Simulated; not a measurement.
# How long does HSE06 take for In63CP64?

The system is a supercell of composition In63CP64 with a charge of +1 per cell. A run at the HSE06 level (128 atoms, 1×1×1 shifted k mesh) took 87 s, on one NVIDIA H100 GPU and 4 threads of an AMD EPYC 7R13 (Zen 3), building on an earlier run. Every run below took under five minutes.

Cell: 128 atoms, edges of 16.711 Å, angles of 60°, 25.78 Å³ per atom. Single points with forces, computed with an electronic-structure code. Settings: no spin polarisation. Hardware for each run: one NVIDIA H100 GPU and 4 threads of an AMD EPYC 7R13 (Zen 3).

| Method | Basis | k mesh | Gap (eV) | Largest force (eV/Å) | Wall time | Notes |
| --- | --- | --- | --- | --- | --- | --- |
| PBE | PAW (an earlier set), 420 eV | 2×2×2 shifted | 0.70 | 0.108 | 44 s | started from an earlier run; also populations and analysis of states |
| r²SCAN | PAW (an earlier set), 500 eV | 2×2×2 shifted | 0.91 | 0.152 | 21 s |  |
| HSE06 | PAW (an earlier set), 420 eV | 1×1×1 shifted | – | 0.084 | 87 s | started from an earlier run; also populations and analysis of states |

No ratio to PBE is drawn for r²SCAN or HSE06, since the runs differ in settings. At one k point in this cell, the results of HSE06 may be off.

Each time is the wall time of a single run on a host shared with other jobs, which makes it rough. Other jobs may have used the GPU too. The times of the program are those of a development build of December 2026. Gaps lie between the cell's highest filled and lowest empty level on the k mesh. Results belong to these settings; their convergence is not shown here.
